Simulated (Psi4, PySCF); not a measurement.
PH2F3 at 2 levels of theory: results, times and hardware

PH2F3 (SMILES [H]P([H])(F)(F)F) has 6 atoms, and is taken here as neutral and with spin multiplicity 1. A run at the CCSD(T)/cc-pVDZ level (70 basis functions) finished in 18 s in Psi4, on 1 thread of an AMD EPYC 7B13 (Zen 3).

Neighbour distances: P–F 1.56 to 1.66 Å, P–H 1.36 Å. TDDFT calculation with polarisability, run with PySCF 2.14.0 (with in-house routines). Settings: def2-SVPD (109 functions); density fitting; PBE0 (6 singlets and 2 triplets). Result: lowest singlet excitation 8.14 eV, HOMO–LUMO gap 9.85 eV.

Another geometry was used too. Neighbour distances: P–F 1.60 to 1.64 Å, P–H 1.41 Å. Single point, computed with Psi4 1.11. Settings: cc-pVDZ (70 functions). CCSD(T) (8 frozen orbitals) took 18 s on 1 thread of an AMD EPYC 7B13 (Zen 3). Result: energy −640.99332 hartree, correlation energy −0.72801 hartree.

The CCSD(T)/cc-pVDZ run was launched with:
    psi4 -i f3h2p.inp -o f3h2p.out -n 1

Times are wall-clock times, each measured once on a host shared with other jobs, which makes it rough. Results belong to these settings; their convergence is not shown here.
